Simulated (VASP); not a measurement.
# The cost of calculations on NbCl

The system is a crystal of composition NbCl. A run at the r²SCAN level (2 atoms, 11×11×11 k mesh) needed 2.2 min in VASP, with 1 MPI rank on an AMD EPYC 9R14 (Zen 4). Every run below took under five minutes.

Cell: 2 atoms, space group Fm-3m, edges of 3.620 Å, angles of 60°, 16.77 Å³ per atom. Single point, computed with VASP 6.6.1. Settings: plane waves to 500 eV with PAW (Cl, Nb_sv); a 13×13×13 k mesh; no spin polarisation. PBE took 55 s with 1 MPI rank on an AMD EPYC (Zen 3). Result: no gap, pressure 0.1 GPa.

Another cell: 2 atoms, space group Fm-3m, edges of 3.911 Å, angles of 60°, 21.16 Å³ per atom. Single point, computed with VASP 6.6.1. Settings: plane waves to 550 eV with PAW (Cl, Nb_sv); an 11×11×11 k mesh; no spin polarisation. r²SCAN took 2.2 min with 1 MPI rank on an AMD EPYC 9R14 (Zen 4). Result: no gap, pressure −13.8 GPa.

The time of r²SCAN includes a first step with PBE, which took 26 s.

Each step of the r²SCAN run was launched with `mpirun -np 1 vasp_std > vasp.out`.

Each time is the wall time of a single run on a shared host, where other jobs can slow it. The results hold for the settings shown, and need not be converged.
